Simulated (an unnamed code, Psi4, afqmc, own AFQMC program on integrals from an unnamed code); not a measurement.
AFQMC/HF for CHF

CHF (SMILES [CH]F) has 3 atoms, and is taken here as neutral and with spin multiplicity 1.

Neighbour distances: C–F 1.32 Å, C–H 1.07 Å. Single points, run with the unnamed code. Settings: STO-3G (11 functions). Hardware for each run: 1 thread of an Arm Neoverse V1.

Method    Energy (hartree)  Correlation energy (hartree)  Wall time  Notes
PBE       −136.29903        –                             0.44 s
revPBE    −136.41718        –                             0.44 s
r²SCAN    −136.40100        –                             1.2 s
HF        −135.85859        –                             0.06 s
B3LYP     −136.44272        –                             0.46 s
PBE0      −136.32247        –                             0.44 s
ωB97M-V   −136.45278        –                             6.0 s
B2PLYP    −136.28005        –                             0.56 s     2 frozen orbitals
MP2       −135.92159        −0.06300                      0.06 s     2 frozen orbitals
RPA@PBE   −136.01623        −0.17732                      0.74 s     2 frozen orbitals
CCSD(T)   −135.94886        −0.09027                      0.14 s     2 frozen orbitals
CCSDT     −135.94985        −0.09126                      0.24 s     2 frozen orbitals
CCSDT(Q)  −135.94995        −0.09136                      0.36 s     2 frozen orbitals
CCSDTQ    −135.94985        −0.09126                      3.6 s      2 frozen orbitals
full CI   −135.94982        –                             0.36 s     2 frozen orbitals

On like hardware and at like settings, ωB97M-V took about 5.1 times as long as r²SCAN. No ratio to r²SCAN is drawn for the other higher levels, because of different settings, searches for a lower state or a very short run. CCSDTQ lies 0.99 millihartree below CCSD(T).

Another geometry was used too. Neighbour distances: C–F 1.29 Å, C–H 1.13 Å. Single point, run with afqmc (an in-house AFQMC program). Settings: def2-TZVP (68 functions); unrestricted; 12 correlated electrons; integrals made beforehand. AFQMC/HF (phaseless, with the HF trial state; statistical error 0.97 millihartree) on one NVIDIA H100 GPU and 2 threads of an AMD EPYC 7R13 (Zen 3). Result: energy −138.23521 hartree.

Neighbour distances: C–F 1.32 Å, C–H 1.07 Å. Single points, run with Psi4 1.11.

Method   Basis                        Energy (hartree)  Correlation energy (hartree)  HOMO–LUMO gap (eV)  Dipole (D)  Hardware                                                     Notes
HF       aug-cc-pVTZ (115 functions)  −137.79748        –                             11.26               1.92        1 thread, Intel Xeon 6975P-C (Granite Rapids)
PBE0     def2-SVP (33 functions)      −138.13031        –                             3.67                1.85        1 thread, Intel Xeon Platinum 8275CL (Skylake/Cascade Lake)  also forces
MP2      aug-cc-pVTZ (115 functions)  −138.19270        −0.39522                      –                   –           1 thread, Intel Xeon 6975P-C (Granite Rapids)                2 frozen orbitals
CISD     aug-cc-pVDZ (55 functions)   −138.07296        −0.31376                      –                   –           1 thread, Intel Xeon 6975P-C (Granite Rapids)                2 frozen orbitals
CCSD(T)  aug-cc-pVTZ (115 functions)  −138.22391        −0.42643                      –                   –           1 thread, Intel Xeon 6975P-C (Granite Rapids)                2 frozen orbitals

MP2/aug-cc-pVTZ gives 93 % of the correlation energy of CCSD(T)/aug-cc-pVTZ.

Neighbour distances at the start: C–F 1.30 Å, C–H 1.13 Å. Geometry optimisations, run with the unnamed code. Settings: def2-TZVPP (76 functions). Each run used 2 threads of an AMD EPYC 9R45 (Zen 5).

Method     Energy (hartree)  Dipole (D)  Wall time  Notes
PBE-D4     −138.31906        1.44        1.0 s
r²SCAN-D4  −138.39505        1.47        1.3 s
B3LYP-D4   −138.47010        1.49        0.90 s
B2PLYP     −138.37883        –           2.1 s      2 frozen orbitals

No ratio to PBE-D4 is drawn for r²SCAN-D4, B3LYP-D4 or B2PLYP, because of possibly different numbers of steps.

The AFQMC/HF/def2-TZVP run was launched with:
    afqmc ham --method phaseless --trial hf --walkers 4000 --populations 20 --least-time 40 --time-step 0.005 --steps-per-block 20 --equilibration-blocks 112 --max-blocks 4000 --target-error 0.0010500000000000002 --factor-cut 1e-05 --start spin_pure --seed 3487 --taylor-order 6

Each time is the wall time of a single run on a shared host, where other jobs can slow it. The times of the unnamed code are those of a development build of December 2026. Unless noted, its times include a search for a lower state from other starts. The results hold for the settings shown, and need not be converged.
